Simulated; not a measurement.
# How long does CCSD(T) take for C2H4B?

C2H4B has 7 atoms, and is taken here with a charge of −1 and with spin multiplicity 1. A run at the CCSD(T)/def2-TZVPPD level (179 basis functions) needed 38 s, on 2 threads of an Arm Neoverse N1. Every run below took under a minute.

Neighbour distances: C–C 1.46 Å, B–C 1.32 Å, C–H 1.10 Å, B–H 1.19 Å. Single points, run with an electronic-structure code. Settings: def2-TZVPPD (179 functions). Each run used 2 threads of an Arm Neoverse N1.
- PBE-D4: 2.9 s; energy −103.29022 hartree
- r²SCAN-D4: 6.0 s; energy −103.36885 hartree
- B3LYP-D4: 3.7 s; energy −103.45920 hartree
- PBE0-D4: 3.2 s; energy −103.30212 hartree, HOMO–LUMO gap 3.41 eV
- ωB97M-V: 12 s; energy −103.38007 hartree
- CCSD(T) (3 frozen orbitals): 38 s; energy −103.19189 hartree, correlation energy −0.50675 hartree

With matching settings and hardware, r²SCAN-D4 took about 2.1 times as long as PBE-D4, ωB97M-V about 4.0 times and CCSD(T) about 13 times. The highest filled level lies above zero in at least one run, where the extra charge is then held only by the finite basis.

The CCSD(T) run was launched with `dft run in.yaml --threads 2 --pin off --events-out ev --progress --plain --max-ram 4352MiB`.

Times are wall-clock times, each measured once on a shared host, where other jobs can slow it. The program was a development build of December 2026, and later builds may differ in speed. Unless noted, its times include a search for a lower state from other starts. Results belong to these settings; their convergence is not shown here.
